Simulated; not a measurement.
# Cs3H2 at 4 levels of theory: results, times and hardware

Cs3H2 has 5 atoms, and is taken here with a charge of +1 and with spin multiplicity 1. A run at the CCSD(T)/def2-TZVPP level (136 basis functions) finished in 12 s, on 4 threads of an Arm Neoverse V2, building on an earlier run. Every run below took under a minute.

Neighbour distances: Cs–Cs 4.31 to 5.44 Å, Cs–H 2.67 to 2.89 Å. Single points, computed with an electronic-structure code. Settings: core potential. Each run used 4 threads of an Arm Neoverse V2.
- PBE-D4 (def2-TZVP, 99 functions; no search from other starts; started from an earlier run): 1.4 s; energy −61.52306 hartree, HOMO–LUMO gap 1.45 eV
- r²SCAN-D4 (def2-TZVP, 99 functions; no search from other starts; started from an earlier run): 2.3 s; energy −61.53740 hartree, HOMO–LUMO gap 2.14 eV
- PBE0-D4 (def2-TZVP, 99 functions): 1.2 s; energy −61.50553 hartree, HOMO–LUMO gap 2.86 eV
- CCSD(T) (def2-TZVPP, 136 functions; no frozen orbitals; no search from other starts; started from an earlier run): 12 s; energy −61.12036 hartree, correlation energy −0.52891 hartree

No ratio to PBE-D4/def2-TZVP is drawn for r²SCAN-D4/def2-TZVP, PBE0-D4/def2-TZVP or CCSD(T)/def2-TZVPP, because of different settings or a start from an earlier run.

The CCSD(T)/def2-TZVPP run was launched with `dft run in.yaml --threads 4 --pin off --events-out ev --progress --plain --max-ram 3916MiB`.

Times are wall-clock times, each measured once on a host shared with other jobs, which makes it rough. The program was a development build of December 2026, and later builds may differ in speed. Unless noted, its times include a search for a lower state from other starts. Results belong to these settings; their convergence is not shown here.
